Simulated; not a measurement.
What PBE and CCSD(T) cost for NaZnHO

NaZnHO has 4 atoms, and is taken here as neutral and with spin multiplicity 1. A run at the CCSD(T)/def2-TZVPP level (141 basis functions) finished in 9.5 s, on 2 threads of an Arm Neoverse V2.

Neighbour distances: Zn–O 1.73 Å, Na–O 1.97 Å, Zn–H 1.53 Å. Single points, computed with an electronic-structure code. Settings: def2-TZVPP (141 functions). Each one ran with 2 threads of an Arm Neoverse V2.

Method     Energy (hartree)  Correlation energy (hartree)  HOMO–LUMO gap (eV)  Wall time  Notes
PBE-D4     −2017.10881       –                             –                   1.4 s
r²SCAN-D4  −2017.48890       –                             –                   3.1 s
B3LYP-D4   −2017.63672       –                             –                   2.2 s
PBE0-D4    −2017.13091       –                             4.08                1.9 s
ωB97M-V    −2017.43006       –                             –                   7.0 s
CCSD(T)    −2016.06238       −0.93138                      –                   9.5 s      11 frozen orbitals

On like hardware and at like settings, r²SCAN-D4 took about 2.3 times as long as PBE-D4, ωB97M-V about 5.2 times and CCSD(T) about 7.0 times.

The CCSD(T) run was launched with:
    dft run in.yaml --threads 2 --pin off --events-out ev --progress --plain --max-ram 4352MiB

Times are wall-clock times, each measured once on a host shared with other jobs, which makes it rough. The program was a development build of December 2026, and later builds may differ in speed. Unless noted, its times include a search for a lower state from other starts. The results hold for the settings shown, and need not be converged.
